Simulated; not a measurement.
GaNCl: results and run times by method

GaNCl has 3 atoms, and is taken here as neutral and with spin multiplicity 2. A run at the CCSDT(Q)/cc-pVDZ level (59 basis functions) took 62 s, on 1 thread of an Arm Neoverse V2.

Neighbour distances: Ga–Cl 2.10 Å, Ga–N 1.76 Å. Single points, computed with an electronic-structure code. Settings: cc-pVDZ (59 functions). Each one ran with 1 thread of an Arm Neoverse V2.

Method    Energy (hartree)  Correlation energy (hartree)  Dipole (D)  Wall time  Notes
PBE       −2439.16717       –                             –           2.4 s      unrestricted
revPBE    −2439.47076       –                             –           2.4 s      unrestricted
r²SCAN    −2439.63526       –                             2.03        7.0 s      unrestricted; also forces
HF        −2437.10819       –                             –           4.1 s      unrestricted
B3LYP     −2439.76598       –                             –           2.6 s      unrestricted
PBE0      −2439.23542       –                             2.18        3.5 s      unrestricted; also forces
r²SCANh   −2439.61748       –                             –           6.5 s      unrestricted
B2PLYP    −2439.09368       –                             –           6.5 s      20 frozen orbitals; unrestricted
RPA@PBE   −2437.60229       −0.54275                      –           3.5 s      20 frozen orbitals; unrestricted
CCSD(T)   −2437.47058       −0.37015                      –           12 s       20 frozen orbitals; restricted open-shell; also forces
CCSDT(Q)  −2437.47411       −0.36590                      –           62 s       20 frozen orbitals; unrestricted

No ratio to PBE is drawn for the higher levels, because of different settings or searches for a lower state. ⟨S²⟩ of the unrestricted determinant reaches 1.10, against 0.75 for a pure spin state. The T1 diagnostic reaches 0.058, so coupled cluster is less dependable here than usual.

The CCSDT(Q) run was launched with:
    dft run in.yaml --threads 1 --pin off --events-out ev --progress --plain --max-ram 2393MiB

Each time is the wall time of a single run on a shared host, where other jobs can slow it. The program was a development build of December 2026, and later builds may differ in speed. Unless noted, its times include a search for a lower state from other starts. Results belong to these settings; their convergence is not shown here.
